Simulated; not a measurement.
# The cost of calculations on C3H12BN

C3H12BN (SMILES C[BH2-][NH+](C)C) has 17 atoms, and is taken here as neutral and with spin multiplicity 1. A run at the r²SCAN-D4/def2-SVP level (130 basis functions) finished in 2.5 s, on 2 threads of an Arm Neoverse V2.

Neighbour distances include: C–N 1.46 Å, B–N 1.66 Å, B–C 1.62 Å, N–H 1.02 Å. Single points, computed with an electronic-structure code. Hardware for each run: 2 threads of an Arm Neoverse V2.
- r²SCAN-D4 (def2-SVP, 130 functions; no search from other starts): 2.5 s; energy −200.86508 hartree, HOMO–LUMO gap 7.07 eV
- HF (STO-3G, 37 functions): 0.16 s; energy −197.33770 hartree

No ratio is drawn from the two times, since the runs differ in settings.

The r²SCAN-D4/def2-SVP run was launched with `dft run input.yaml --threads 2 --pin off --max-ram 6090MiB --events-out events.jsonl --progress --plain --runs-dir runs`.

Each time is the wall time of a single run on a host shared with other jobs, which makes it rough. The program was a development build of December 2026, and later builds may differ in speed. Unless noted, its times include a search for a lower state from other starts. Results belong to these settings; their convergence is not shown here.
